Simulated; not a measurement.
# How long does r²SCAN take for CH5GeO?

CH5GeO (SMILES O[CH2][GeH2]) has 8 atoms, and is taken here as neutral and with spin multiplicity 2. A run at the r²SCAN-D4/def2-SVP level (85 basis functions) took 3.9 s, on 1 thread of an Arm Neoverse V2. Every run below took under ten seconds.

Neighbour distances include: Ge–C 2.07 Å, C–O 1.40 Å, Ge–H 1.56 to 1.57 Å, O–H 0.96 Å. Single points, run with an electronic-structure code. Settings: unrestricted. Hardware for each run: 1 thread of an Arm Neoverse V2.
- r²SCAN-D4 (def2-SVP, 85 functions; no search from other starts): 3.9 s; energy −2192.84797 hartree
- HF (STO-3G, 33 functions): 0.24 s; energy −2165.83160 hartree

No ratio is drawn from the two times, since the runs differ in settings.

The r²SCAN-D4/def2-SVP run was launched with `dft run input.yaml --threads 1 --pin off --max-ram 2610MiB --events-out events.jsonl --progress --plain --runs-dir runs`.

Times are wall-clock times, each measured once on a host shared with other jobs, which makes it rough. The program was a development build of December 2026, and later builds may differ in speed. Unless noted, its times include a search for a lower state from other starts. The results hold for the settings shown, and need not be converged.
